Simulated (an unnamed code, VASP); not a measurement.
# The cost of calculations on LaSb4As3

The system is a crystal of composition LaSb4As3. A relaxation of cell and atoms at the r²SCAN+rVV10 level (8 atoms, 6×6×2 k mesh) took 4.2 min in the unnamed code, on 4 threads of an Arm Neoverse V2.

Starting cell: 8 atoms, space group Pmm2, edges of 4.145, 4.168 and 12.110 Å, angles of 90°, 26.15 Å³ per atom. Relaxation of cell and atoms, computed with the unnamed code. Further output: fields on a grid. Settings: plane waves to 500 eV with PAW; a 6×6×2 k mesh; no spin polarisation. r²SCAN+rVV10 took 4.2 min on 4 threads of an Arm Neoverse V2. Result: relaxed volume 27.64 Å³/atom, no gap.

The cell is the same as at the start above. Single point with forces, stress and fields on a grid, run with VASP 6.6.1. Settings: plane waves to 500 eV with PAW (As, La, Sb); a 6×6×2 k mesh; no spin polarisation; PBEsol with 1 MPI rank on an Intel Xeon. Result: no gap, pressure 0.0 GPa, largest force 0.024 eV/Å.

The r²SCAN+rVV10 run was launched with `dft run input.yaml --threads 4 --pin off --max-ram 4608MiB --backend cpu --events-out ev --progress --plain --runs-dir out`.

Times are wall-clock times, each measured once on a host shared with other jobs, which makes it rough. The unnamed code was a development build of December 2026, and later builds may differ in speed. Results belong to these settings; their convergence is not shown here.
